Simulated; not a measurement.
The cost of calculations on GaGeH5OF

GaGeH5OF (SMILES [OH2+][GaH-]([F])[GeH2+]) has 9 atoms, and is taken here with a charge of +1 and with spin multiplicity 1. A run at the r²SCAN-D4/def2-SVP level (117 basis functions) needed 1.2 s, on 2 threads of an Intel Xeon 6975P-C (Granite Rapids). Every run below took under ten seconds.

Neighbour distances include: Ga–Ge 2.54 Å, Ga–F 1.84 Å, Ga–O 2.09 Å, Ge–H 1.55 to 1.56 Å. Single points, run with an electronic-structure code. Hardware for each run: 2 threads of an Intel Xeon 6975P-C (Granite Rapids).

Method     Basis                     Energy (hartree)  HOMO–LUMO gap (eV)  Wall time  Notes
r²SCAN-D4  def2-SVP (117 functions)  −4178.96206       3.49                1.2 s      no search from other starts
HF         STO-3G (51 functions)     −4127.24684       –                   0.26 s

No ratio is drawn from the two times, since the runs differ in settings.

The r²SCAN-D4/def2-SVP run was launched with:
    dft run input.yaml --threads 2 --pin off --max-ram 4350MiB --events-out events.jsonl --progress --plain --runs-dir runs

Each time is the wall time of a single run on a shared host, where other jobs can slow it. The times of the program are those of a development build of December 2026. Unless noted, its times include a search for a lower state from other starts. Results belong to these settings; their convergence is not shown here.
